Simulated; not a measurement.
# What r²SCAN and B3LYP cost for SnH3OCl

SnH3OCl has 6 atoms, and is taken here as neutral and with spin multiplicity 1. A geometry optimisation at the B3LYP-D4/def2-SVP level (73 basis functions) needed 1.7 min, on 1 thread of an Arm Neoverse V2. Every run below took under five minutes.

Neighbour distances at the start: Sn–Cl 2.41 Å, Sn–O 2.01 Å, O–H 0.97 Å, H–H 0.72 Å. No bond of normal length joins SnHOCl and H2, which come within 2.94 Å. Geometry optimisation, run with an electronic-structure code. Settings: def2-SVP (73 functions); core potential. B3LYP-D4 took 1.7 min on 1 thread of an Arm Neoverse V2. Result: energy −751.46337 hartree, dipole 4.30 D.

Neighbour distances at the start: Sn–Cl 2.40 Å, Sn–O 2.01 Å, O–H 0.97 Å, H–H 0.72 Å. No bond of normal length joins SnHOCl and H2, which come within 2.94 Å. Geometry optimisation, computed with an electronic-structure code. Settings: def2-SVP (73 functions); core potential. r²SCAN-D4 took 37 s on 2 threads of an Intel Xeon 6975P-C (Granite Rapids). Result: energy −751.37820 hartree, dipole 4.21 D.

The B3LYP-D4 run was launched with `dft run input.yaml --threads 1 --pin off --max-ram 2048MiB --backend cpu --events-out ev --progress --plain --runs-dir out`.

Each time is the wall time of a single run on a shared host, where other jobs can slow it. The program was a development build of December 2026, and later builds may differ in speed. Unless noted, its times include a search for a lower state from other starts. The results hold for the settings shown, and need not be converged.
